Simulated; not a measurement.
How long does CCSD(T) take for CH3NOS?

CH3NOS has 7 atoms, and is taken here with a charge of +1 and with spin multiplicity 2. A run at the CCSD(T)/def2-TZVPP level (177 basis functions) took 13 min, on 2 threads of an Arm Neoverse V2.

Neighbour distances include: C–S 1.79 Å, C–O 1.20 Å, C–N 1.36 Å, S–H 1.34 Å. Single points, run with an electronic-structure code. Settings: unrestricted. Hardware for each run: 2 threads of an Arm Neoverse V2.

Method     Basis                       Energy (hartree)  Correlation energy (hartree)  Wall time  Notes
PBE-D4     def2-TZVPP (177 functions)  −567.46901        –                             12 s
r²SCAN-D4  def2-TZVPP (177 functions)  −567.70335        –                             21 s
B3LYP-D4   def2-TZVPP (177 functions)  −567.83661        –                             22 s
PBE0-D4    def2-TZVPP (177 functions)  −567.48762        –                             13 s
ωB97M-V    def2-TZVPP (177 functions)  −567.72705        –                             38 s
B2PLYP     def2-TZVPP (177 functions)  −567.55034        –                             32 s       8 frozen orbitals
MP2        def2-QZVPP (331 functions)  −567.00754        −0.75896                      84 s       8 frozen orbitals
CCSD(T)    def2-TZVPP (177 functions)  −567.00781        −0.77811                      13 min     8 frozen orbitals

No ratio to PBE-D4/def2-TZVPP is drawn for the higher levels, because of different settings or searches for a lower state.

The CCSD(T)/def2-TZVPP run was launched with:
    dft run in.yaml --threads 2 --pin off --events-out ev --progress --plain --max-ram 4352MiB

Each time is the wall time of a single run on a shared host, where other jobs can slow it. The times of the program are those of a development build of December 2026. Unless noted, its times include a search for a lower state from other starts. Results belong to these settings; their convergence is not shown here.
